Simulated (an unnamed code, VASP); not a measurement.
# The cost of calculations on Pt12CO

The system is a slab of composition Pt12CO. A run at the HSE06 level (14 atoms, 4×4×1 k mesh) finished in 3.0 min in the unnamed code, on 8 threads of an Arm Neoverse V1, building on an earlier run.

Cell: 14 atoms, edges of 5.549, 5.549 and 20.531 Å, angles of 90°, 90° and 60°. Single point with forces, computed with the unnamed code. Settings: plane waves to 420 eV with PAW; a 4×4×1 k mesh; no spin polarisation; started from an earlier run. HSE06 took 3.0 min on 8 threads of an Arm Neoverse V1. Result: no gap, largest force 2.054 eV/Å.

The forces show that the atoms are well away from equilibrium.

Another structure of this composition: 14 atoms, edges of 5.556, 5.556 and 22.635 Å, angles of 90°. Single point with forces and stress, run with VASP 6.6.1. Settings: plane waves to 520 eV with PAW (C, O, Pt); a 5×5×1 k mesh; no spin polarisation; PBE-D3(BJ). Result: no gap, largest force 0.775 eV/Å.

The forces show that the atoms are well away from equilibrium.

The HSE06 run was launched with `dft run input.yaml --threads 8 --pin off --max-ram 20480MiB --backend cpu --events-out ev --progress --plain --runs-dir out`.

Each time is the wall time of a single run on a host shared with other jobs, which makes it rough. The unnamed code was a development build of December 2026, and later builds may differ in speed. Results belong to these settings; their convergence is not shown here.
